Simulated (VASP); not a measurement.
# How long does r²SCAN take for GaAl3?

The system is a crystal of composition GaAl3. A run at the r²SCAN level (4 atoms, 5×5×5 k mesh) finished in 23 s in VASP, with 1 MPI rank on an Intel Xeon 6975P-C (Granite Rapids). Every run below took under a minute.

Cell: 4 atoms, space group Pm-3m, edges of 4.003 Å, angles of 90°, 16.03 Å³ per atom. Single points, computed with VASP 6.6.1. Settings: no spin polarisation.

| Method | Basis | k mesh | Gap (eV) | Pressure (GPa) | Wall time | Hardware | Notes |
| --- | --- | --- | --- | --- | --- | --- | --- |
| LDA | PAW (Al, Ga_d), 520 eV | 5×5×5 | none | 0.1 | 4.3 s | 1 MPI rank, Intel Xeon 6975P-C (Granite Rapids) |  |
| RPBE | PAW (Al, Ga_d), 520 eV | 5×5×5 | none | 6.0 | 5.3 s | 1 MPI rank, Intel Xeon 6975P-C (Granite Rapids) |  |
| r²SCAN | PAW (Al, Ga_d), 520 eV | 5×5×5 | none | 0.5 | 23 s | 1 MPI rank, Intel Xeon 6975P-C (Granite Rapids) |  |
| r²SCAN | PAW (Al, Ga_d), 550 eV | 7×7×7 | none | 0.7 | 32 s | 1 MPI rank, Intel Xeon Platinum 8481C (Sapphire Rapids) | also fields on a grid |

At the same numerical settings on the same kind of machine, r²SCAN (5×5×5 mesh) took about 5.3 times as long as LDA. No ratio to LDA is drawn for r²SCAN (7×7×7 mesh), since the runs differ in hardware and settings. The times of r²SCAN (5×5×5 mesh) and r²SCAN (7×7×7 mesh) include a first step with PBE, which took 4.8 s and 7.2 s.

Each step of the r²SCAN (5×5×5 mesh) run was launched with `mpirun -np 1 vasp_std > vasp.out`.

Each time is the wall time of a single run on a shared host, where other jobs can slow it. The results hold for the settings shown, and need not be converged.
